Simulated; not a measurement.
# What BLYP and CCSD(T) cost for C3H8OSi

C3H8OSi (SMILES COC=C[SiH3]) has 13 atoms, and is taken here as neutral and with spin multiplicity 1. A run at the CCSD(T)/def2-TZVPP level (278 basis functions) needed 3.3 min, on 4 threads of an Arm Neoverse V2. Every run below took under five minutes.

Neighbour distances include: Si–C 1.84 Å, C–O 1.34 to 1.41 Å, C–C 1.34 Å, Si–H 1.49 Å. Single points, computed with an electronic-structure code. Each one ran with 4 threads of an Arm Neoverse V2.

| Method | Basis | Energy (hartree) | Correlation energy (hartree) | HOMO–LUMO gap (eV) | Dipole (D) | Wall time | Notes |
| --- | --- | --- | --- | --- | --- | --- | --- |
| BLYP-D4 | def2-TZVPP (278 functions) | −483.83877 | – | 5.06 | – | 2.4 s |  |
| revPBE-D4 | def2-TZVPP (278 functions) | −483.80605 | – | 5.09 | – | 2.4 s |  |
| B97M-V | def2-TZVPP (278 functions) | −483.80448 | – | 5.59 | – | 10 s |  |
| r²SCAN-D4 | def2-TZVPP (278 functions) | −483.76138 | – | 5.49 | 1.90 | 5.5 s | also forces |
| HSE06-D4 | def2-TZVPP (278 functions) | −483.53566 | – | 6.44 | – | 3.2 s |  |
| LC-ωPBE | def2-TZVPP (278 functions) | −483.68340 | – | 12.14 | – | 2.8 s |  |
| PBE0-D4 | def2-TZVPP (278 functions) | −483.55362 | – | 7.22 | – | 3.1 s |  |
| B2PLYP | def2-TZVPP (278 functions) | −483.61528 | – | – | – | 6.0 s | 9 frozen orbitals |
| MP2 | def2-QZVPP (538 functions) | −483.05047 | −0.92130 | – | – | 23 s | 9 frozen orbitals |
| RPA@PBE | def2-TZVPP (278 functions) | −483.50101 | −1.45232 | – | – | 5.5 s | 9 frozen orbitals |
| CCSD(T) | def2-TZVPP (278 functions) | −483.05920 | −0.94811 | – | – | 3.3 min | 9 frozen orbitals |

With matching settings and hardware, B2PLYP/def2-TZVPP took about 2.5 times as long as BLYP-D4/def2-TZVPP, RPA@PBE/def2-TZVPP about 2.3 times and CCSD(T)/def2-TZVPP about 84 times. No ratio to BLYP-D4/def2-TZVPP is drawn for r²SCAN-D4/def2-TZVPP or MP2/def2-QZVPP, since the runs differ in settings.

The CCSD(T)/def2-TZVPP run was launched with `dft run in.yaml --threads 4 --pin off --events-out ev --progress --plain --max-ram 10444MiB`.

Times are wall-clock times, each measured once on a shared host, where other jobs can slow it. The times of the program are those of a development build of December 2026. Unless noted, its times include a search for a lower state from other starts. Results belong to these settings; their convergence is not shown here.
